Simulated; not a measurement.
# What PBE and CCSD(T) cost for C2SSe

C2SSe has 4 atoms, and is taken here as neutral and with spin multiplicity 1. A run at the CCSD(T)/def2-TZVPP level (152 basis functions) needed 39 s, on 2 threads of an Arm Neoverse V2. Every run below took under a minute.

Neighbour distances: Se–S 2.28 Å, C–Se 1.82 Å, C–S 1.92 to 1.95 Å, C–C 1.28 Å. Single points, computed with an electronic-structure code. Settings: def2-TZVPP (152 functions). Each run used 2 threads of an Arm Neoverse V2.

| Method | Energy (hartree) | Correlation energy (hartree) | HOMO–LUMO gap (eV) | Wall time | Notes |
| --- | --- | --- | --- | --- | --- |
| PBE-D4 | −2875.20455 | – | – | 2.1 s |  |
| r²SCAN-D4 | −2875.73095 | – | – | 4.4 s |  |
| B3LYP-D4 | −2875.86812 | – | – | 2.9 s |  |
| PBE0-D4 | −2875.30183 | – | 3.54 | 2.9 s |  |
| ωB97M-V | −2875.64074 | – | – | 9.0 s |  |
| CCSD(T) | −2873.73835 | −0.78580 | – | 39 s | 16 frozen orbitals |

At the same numerical settings on the same kind of machine, r²SCAN-D4 took about 2.1 times as long as PBE-D4, ωB97M-V about 4.3 times and CCSD(T) about 18 times.

The CCSD(T) run was launched with `dft run in.yaml --threads 2 --pin off --events-out ev --progress --plain --max-ram 4352MiB`.

Each time is the wall time of a single run on a shared host, where other jobs can slow it. The times of the program are those of a development build of December 2026. Unless noted, its times include a search for a lower state from other starts. Results belong to these settings; their convergence is not shown here.
